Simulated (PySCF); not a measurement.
# Timings for C2H5BBrP: PBE, B3LYP and more

C2H5BBrP (SMILES C#C[BH-]([PH3+])Br) has 10 atoms, and is taken here as neutral and with spin multiplicity 1. An NMR calculation at the B3LYP/pcSseg-2 level (284 basis functions) finished in 60 s in PySCF, on 1 thread of an Arm Neoverse V1. Every run below took under five minutes.

Neighbour distances include: B–Br 2.03 Å, B–P 1.97 Å, C–C 1.22 Å, B–C 1.55 Å. NMR calculations, computed with PySCF 2.14.0 (with in-house routines). Settings: density fitting. Hardware for each run: 1 thread of an Arm Neoverse V1.
- KT3 (pcSseg-2, 284 functions): 67 s; mean C shielding 95.0 ppm, mean H shielding 27.46 ppm, HOMO–LUMO gap 4.82 eV
- PBE (pcSseg-2, 284 functions): 59 s; mean C shielding 83.5 ppm, mean H shielding 27.25 ppm, HOMO–LUMO gap 4.77 eV
- B3LYP (pcSseg-2, 284 functions): 60 s; mean C shielding 83.8 ppm, mean H shielding 27.57 ppm, HOMO–LUMO gap 6.38 eV
- PBE0 (cc-pVTZ, 237 functions; also field gradients): 56 s; mean C shielding 93.2 ppm, mean H shielding 27.41 ppm, HOMO–LUMO gap 6.91 eV

On like hardware and at like settings, B3LYP/pcSseg-2 took about as long as PBE/pcSseg-2. No ratio to PBE/pcSseg-2 is drawn for PBE0/cc-pVTZ, since the runs differ in settings.

Each time is the wall time of a single run on a shared host, where other jobs can slow it. Results belong to these settings; their convergence is not shown here.
